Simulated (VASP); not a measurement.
# How long does r²SCAN take for NaSrPO4?

The system is a periodic cell of composition NaSrPO4. A run at the r²SCAN level (28 atoms, 3×4×2 k mesh) finished in 6.9 min in VASP, on one NVIDIA H100 GPU and 1 MPI rank on an AMD EPYC 7R13 (Zen 3). Every run below took under ten minutes.

Cell: 28 atoms, space group Pnma, edges of 7.117, 5.508 and 9.774 Å, angles of 90°, 13.68 Å³ per atom. Single points with forces, stress and field gradients, run with VASP 6.6.1. Settings: plane waves to 520 eV with PAW (Na_pv, O, P, Sr_sv); a 3×4×2 k mesh; no spin polarisation. Each one ran with one NVIDIA H100 GPU and 1 MPI rank on an AMD EPYC 7R13 (Zen 3).
- PBE: 83 s; gap 4.53 eV, pressure −0.1 GPa, largest force 0.148 eV/Å
- r²SCAN: 6.9 min; gap 5.23 eV, pressure −4.5 GPa, largest force 0.683 eV/Å

No ratio is drawn from the two times, since the runs differ in settings. The gap is 0.70 eV wider with r²SCAN than with PBE. The time of r²SCAN includes a first step with PBE, which took 68 s. A busy host probably lengthened the run of PBE.

Each step of the r²SCAN run was launched with `mpirun -np 1 vasp_std > vasp.out`.

Each time is the wall time of a single run on a shared host, where other jobs can slow it. Other jobs may have used the GPU too. Gaps are read on the k mesh, which can miss the band edges. The results hold for the settings shown, and need not be converged.
